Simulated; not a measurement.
# ScRh2Ga: results and run times by method

The system is a crystal of composition ScRh2Ga. A relaxation of cell and atoms at the r²SCAN level (4 atoms, 14×14×14 k mesh) took 2.6 min, on 1 thread of an Arm Neoverse V1. Every run below took under five minutes.

Starting cell: 4 atoms, space group Fm-3m, edges of 4.410 Å, angles of 60°, 15.16 Å³ per atom. Relaxations of cell and atoms, run with an electronic-structure code. Settings: a 14×14×14 k mesh; no spin polarisation. Each run used 1 thread of an Arm Neoverse V1.

| Method | Basis | Relaxed volume (Å³/atom) | Gap (eV) | Wall time |
| --- | --- | --- | --- | --- |
| PBE | PAW, 420 eV | 15.14 | none | 39 s |
| r²SCAN | PAW, 500 eV | 14.78 | none | 2.6 min |

No ratio is drawn from the two times, since the runs differ in settings.

The r²SCAN run was launched with `dft run input.yaml --threads 1 --pin off --max-ram 2560MiB --backend cpu --events-out ev --progress --plain --runs-dir out`.

Times are wall-clock times, each measured once on a host shared with other jobs, which makes it rough. The program was a development build of December 2026, and later builds may differ in speed. The results hold for the settings shown, and need not be converged.
